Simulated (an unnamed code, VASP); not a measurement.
# Timings for Rb2BrCl: PBE, G₀W₀@PBE and more

The system is a crystal of composition Rb2BrCl. A run at the G₀W₀@PBE level (4 atoms, 4×4×4 k mesh) finished in 62 min in VASP, with 1 MPI rank on an Intel Xeon 6975P-C (Granite Rapids).

Cell: 4 atoms, space group R-3m, edges of 8.293 Å, angles of 33.5°, 38.70 Å³ per atom. Single points, run with VASP 6.6.1. Settings: no spin polarisation.

| Method | Basis | k mesh | Gap (eV) | Pressure (GPa) | Largest force (eV/Å) | Wall time | Hardware | Notes |
| --- | --- | --- | --- | --- | --- | --- | --- | --- |
| PBE | PAW (Br, Cl, Rb_sv), 520 eV | 6×6×6 | 4.44 | 0.6 | 0.007 | 4.8 min | 1 MPI rank, Intel Xeon Platinum 8488C (Sapphire Rapids) | also forces and stress |
| r²SCAN | PAW (Br, Cl, Rb_sv), 520 eV | 6×6×6 | 5.03 | 0.0 | 0.001 | 14 min | 1 MPI rank, Intel Xeon Platinum 8488C (Sapphire Rapids) | also forces and stress |
| HSE06 | PAW (Br, Cl, Rb_sv), 400 eV | 4×4×4 | 5.62 | 0.3 | 0.011 | 2.2 h | 1 MPI rank, AMD EPYC (Zen 5) | also forces and stress |
| G₀W₀@PBE | PAW (Br_GW, Cl_GW, Rb_sv_GW), 500 eV | 4×4×4 | 6.83 | – | – | 62 min | 1 MPI rank, Intel Xeon 6975P-C (Granite Rapids) | 267 bands; screening to 80 eV; PRECFOCK = Fast |

On like hardware and at like settings, r²SCAN took about 2.9 times as long as PBE. No ratio to PBE is drawn for HSE06 or G₀W₀@PBE, since the runs differ in hardware and settings. From PBE to r²SCAN the gap goes from 4.44 to 5.03 eV. The 6.83 eV of G₀W₀@PBE is a quasiparticle gap; its starting point has 4.44 eV. The times of r²SCAN and HSE06 include a first step with PBE, which took 3.1 min and 65 s. Of the 62 min for G₀W₀@PBE, the GW step itself took 42 min.

The cell is the same as above. Single points, run with the unnamed code. Settings: no spin polarisation.

| Method | Basis | k mesh | Gap (eV) | Pressure (GPa) | Largest force (eV/Å) | Notes |
| --- | --- | --- | --- | --- | --- | --- |
| PBE | PAW, 420 eV | 6×6×6 | 4.44 | 0.6 | 0.007 | also forces, stress and bands on a path |
| r²SCAN | PAW, 500 eV | 6×6×6 | 5.03 | 0.0 | 0.001 | also forces, stress and bands on a path |
| HSE06 | PAW, 420 eV | 4×4×4 | 5.61 | 0.3 | 0.009 | also forces, stress, bands on a path and fields on a grid |
| G₀W₀@PBE | PAW, 420 eV | 4×4×4 | 7.01 | – | – | 582 empty bands; screening to 140 eV; contour deformation |

No ratio to PBE is drawn for r²SCAN, HSE06 or G₀W₀@PBE, since the runs differ in hardware or settings. The 7.01 eV of G₀W₀@PBE is a quasiparticle gap; its starting point has 4.44 eV.

Starting cell: 4 atoms, space group R-3m, edges of 8.409 Å, angles of 33.5°, 40.31 Å³ per atom. Relaxation of cell and atoms, computed with VASP 6.6.1. Settings: plane waves to 600 eV with PAW (Br, Cl, Rb_sv); a 6×6×6 k mesh; no spin polarisation. r²SCAN took 81 min with 1 MPI rank on an Intel Xeon. Result: relaxed volume 38.78 Å³/atom, gap 5.03 eV.

The time of r²SCAN includes a first step with PBE, which took 3.9 min.

Each step of the G₀W₀@PBE (VASP) run was launched with `mpirun -np 1 vasp_std > vasp.out`.

Times are wall-clock times, each measured once on a shared host, where other jobs can slow it. Gaps are read on the k mesh, which can miss the band edges. Results belong to these settings; their convergence is not shown here.
